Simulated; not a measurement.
# Timings for C5H12GeO3: PBE, PBE0 and more

C5H12GeO3 has 21 atoms, and is taken here as neutral and with spin multiplicity 3, which need not be its ground state. A run at the PBE0-D4/def2-TZVP level (368 basis functions) finished in 33 s, on 4 threads of an Arm Neoverse V1. Every run below took under a minute.

Neighbour distances include: Ge–O 1.76 to 1.78 Å, Ge–C 1.92 Å, C–O 1.40 to 1.41 Å, C–C 1.34 Å. Single points, run with an electronic-structure code. Settings: def2-TZVP (368 functions); unrestricted; no search from other starts. Hardware for each run: 4 threads of an Arm Neoverse V1.
- PBE-D4 (started from an earlier run): 14 s; energy −2499.64711 hartree
- r²SCAN-D4 (started from an earlier run): 26 s; energy −2500.23413 hartree
- PBE0-D4: 33 s; energy −2499.73209 hartree

No ratio to PBE-D4 is drawn for r²SCAN-D4 or PBE0-D4, because of different settings or a start from an earlier run.

The PBE0-D4 run was launched with `dft run in.yaml --threads 4 --pin off --events-out ev --progress --plain --max-ram 6963MiB`.

Times are wall-clock times, each measured once on a host shared with other jobs, which makes it rough. The times of the program are those of a development build of December 2026. Results belong to these settings; their convergence is not shown here.
